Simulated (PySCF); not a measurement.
# C2H8ClOPSi: results and run times by method

C2H8ClOPSi (SMILES CO[SiH](P)CCl) has 14 atoms, and is taken here as neutral and with spin multiplicity 1. An NMR calculation at the PBE0/6-311+G(2d,p) level (234 basis functions) finished in 49 s in PySCF, on 1 thread of an Arm Neoverse V2. Every run below took under a minute.

Neighbour distances include: Si–P 2.23 Å, C–Cl 1.79 Å, Si–O 1.61 Å, Si–C 1.92 Å. NMR calculations, computed with PySCF 2.14.0 (with in-house routines). Settings: density fitting. Each one ran with 1 thread of an Arm Neoverse V2.

| Method | Basis | Mean C shielding (ppm) | Mean H shielding (ppm) | HOMO–LUMO gap (eV) | Wall time | Notes |
| --- | --- | --- | --- | --- | --- | --- |
| OPBE | cc-pVDZ (136 functions) | 152.5 | 28.54 | 5.48 | 23 s | also field gradients |
| PBE0 | 6-311+G(2d,p) (234 functions) | 142.8 | 28.64 | 7.19 | 49 s |  |

No ratio is drawn from the two times, since the runs differ in settings.

Each time is the wall time of a single run on a shared host, where other jobs can slow it. The results hold for the settings shown, and need not be converged.
